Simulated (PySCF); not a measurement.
# How long does HSE06 take for AlSiH3SCl2?

AlSiH3SCl2 has 8 atoms, and is taken here as neutral and with spin multiplicity 1. A run at the HSE06/ma-def2-SVP level (125 basis functions) needed 5.2 s in PySCF, on 1 thread of an Intel Xeon Platinum 8375C (Ice Lake). Every run below took under ten seconds.

Neighbour distances: Al–Cl 2.10 to 2.11 Å, Si–S 2.19 Å, Al–S 2.17 Å, Si–H 1.50 Å. Single points, run with PySCF 2.14.0 (with in-house routines). Settings: ma-def2-SVP (125 functions); density fitting; continuum solvent, dimethylsulfoxide. Hardware for each run: 1 thread of an Intel Xeon Platinum 8375C (Ice Lake).
- r²SCAN-D3(BJ): 9.0 s; energy −1851.83860 hartree, HOMO–LUMO gap 5.58 eV, dipole 1.78 D
- HSE06: 5.2 s; energy −1851.37212 hartree, HOMO–LUMO gap 6.04 eV, dipole 1.83 D

No ratio is drawn from the two times, since the runs differ in settings.

Each time is the wall time of a single run on a host shared with other jobs, which makes it rough. Results belong to these settings; their convergence is not shown here.
